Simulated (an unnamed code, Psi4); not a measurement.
The cost of calculations on CH3NOSn

CH3NOSn has 7 atoms, and is taken here as neutral and with spin multiplicity 1. A run at the CCSD(T)/def2-TZVPP level (185 basis functions) took 6.5 s in the unnamed code, on one NVIDIA H100 GPU and 2 threads of an AMD EPYC 7R13 (Zen 3), building on an earlier run.

Neighbour distances: Sn–N 2.03 Å, C–O 1.18 Å, C–N 1.20 Å, Sn–H 1.70 to 1.71 Å. Single points, computed with the unnamed code. Settings: no search from other starts.

Method        Basis                       Energy (hartree)  Correlation energy (hartree)  HOMO–LUMO gap (eV)  Dipole (D)  Wall time  Hardware                                            Notes
LDA           def2-TZVP (161 functions)   −382.57696        –                             5.25                –           0.96 s     2 threads, AMD EPYC 7R13 (Zen 3)                    core potential; started from an earlier run
PBE-D4        def2-TZVP (161 functions)   −384.06887        –                             5.28                –           1.3 s      2 threads, AMD EPYC 7R13 (Zen 3)                    core potential; started from an earlier run
r²SCAN+rVV10  STO-3G (45 functions)       −6132.99554       –                             –                   3.56        2.1 s      2 threads, AMD EPYC 7R13 (Zen 3)                    also forces
HF            STO-3G (45 functions)       −6130.03028       –                             16.38               –           0.45 s     2 threads, AMD EPYC 7R13 (Zen 3)
BHLYP-D4      def2-TZVP (161 functions)   −384.09630        –                             9.38                –           2.2 s      2 threads, AMD EPYC 7R13 (Zen 3)                    core potential; started from an earlier run
HSE06-D4      def2-TZVP (161 functions)   −384.06381        –                             6.67                –           2.4 s      2 threads, AMD EPYC 7R13 (Zen 3)                    core potential; started from an earlier run
PBE0-D4       def2-TZVP (161 functions)   −384.07395        –                             7.43                –           2.1 s      2 threads, AMD EPYC 7R13 (Zen 3)                    core potential; started from an earlier run
PBE-QIDH      def2-TZVP (161 functions)   −383.84246        –                             –                   –           3.9 s      2 threads, AMD EPYC 7R13 (Zen 3)                    7 frozen orbitals; core potential; started from an earlier run
MP2           def2-TZVP (161 functions)   −383.24432        −0.88813                      –                   –           2.2 s      2 threads, AMD EPYC 7R13 (Zen 3)                    7 frozen orbitals; core potential; started from an earlier run
RPA@PBE       def2-TZVP (161 functions)   −383.63318        −1.33804                      –                   –           3.6 s      2 threads, AMD EPYC 7R13 (Zen 3)                    7 frozen orbitals; core potential; started from an earlier run
CCSD(T)       def2-TZVPP (185 functions)  −383.29690        −0.94013                      –                   –           6.5 s      1 × NVIDIA H100 + 2 threads, AMD EPYC 7R13 (Zen 3)  7 frozen orbitals; core potential; started from an earlier run

No ratio to PBE-D4/def2-TZVP is drawn for the higher levels, because of different hardware or settings or a start from an earlier run.

Another geometry was used too. Neighbour distances: Sn–N 2.02 Å, C–O 1.17 Å, C–N 1.20 Å, Sn–H 1.70 Å. Single points, run with Psi4 1.11. Settings: density fitting; core potential. Each run used 2 threads of an Intel Xeon 6975P-C (Granite Rapids).

Method     Basis                       Energy (hartree)  Correlation energy (hartree)  HOMO–LUMO gap (eV)  Dipole (D)  Notes
PBE-D4     def2-TZVPP (185 functions)  −384.06948        –                             5.36                3.40
r²SCAN-D4  def2-TZVPP (185 functions)  −384.25266        –                             6.03                3.49
ωB97M-V    def2-TZVPP (185 functions)  −384.15384        –                             11.26               3.60
MP2        def2-QZVPP (343 functions)  −383.51873        −1.15119                      –                   –           7 frozen orbitals; density fitting for correlation
CCSD(T)    def2-TZVPP (185 functions)  −383.29780        −0.93954                      –                   –           7 frozen orbitals; density fitting for correlation

No ratio to PBE-D4/def2-TZVPP is drawn for the higher levels, since the runs differ in settings.

The CCSD(T)/def2-TZVPP (unnamed code) run was launched with:
    dft run in.yaml --threads 2 --pin off --events-out ev --progress --plain --max-ram 32768MiB --backend cuda --devices 0, --max-vram 18GiB

Each time is the wall time of a single run on a host shared with other jobs, which makes it rough. Other jobs may have used the GPU too. The times of the unnamed code are those of a development build of December 2026. Results belong to these settings; their convergence is not shown here.
